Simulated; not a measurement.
GePNH6F at 3 levels of theory: results, times and hardware

GePNH6F (SMILES [NH3+][GeH2][PH]F) has 10 atoms, and is taken here with a charge of +1 and with spin multiplicity 1. A run at the CCSD(T)/def2-SVP level (108 basis functions) took 6.0 s, on 2 threads of an Intel Xeon 6975P-C (Granite Rapids).

Neighbour distances include: Ge–P 2.35 Å, Ge–N 2.02 Å, P–F 1.65 Å, Ge–H 1.53 Å. Single points, run with an electronic-structure code. Each one ran with 2 threads of an Intel Xeon 6975P-C (Granite Rapids).

Method   Basis                       Energy (hartree)  Correlation energy (hartree)  Wall time  Notes
MP2      def2-TZVPP (236 functions)  −2574.24833       −0.87185                      3.6 s      16 frozen orbitals
CCSD(T)  def2-SVP (108 functions)    −2573.55522       −0.76411                      6.0 s      16 frozen orbitals

No ratio is drawn from the two times, since the runs differ in settings.

Another geometry was used too. Neighbour distances include: Ge–P 2.36 Å, Ge–N 2.09 Å, P–F 1.64 Å, Ge–H 1.52 Å. Single point, computed with an electronic-structure code. Settings: def2-SVP (108 functions); no search from other starts. r²SCAN-D4 took 0.90 s on 2 threads of an Intel Xeon 6975P-C (Granite Rapids). Result: energy −2575.73837 hartree, HOMO–LUMO gap 4.66 eV.

The CCSD(T)/def2-SVP run was launched with:
    dft run input.yaml --threads 2 --pin off --max-ram 4350MiB --events-out events.jsonl --progress --plain --runs-dir runs

Times are wall-clock times, each measured once on a host shared with other jobs, which makes it rough. The program was a development build of December 2026, and later builds may differ in speed. Unless noted, its times include a search for a lower state from other starts. The results hold for the settings shown, and need not be converged.
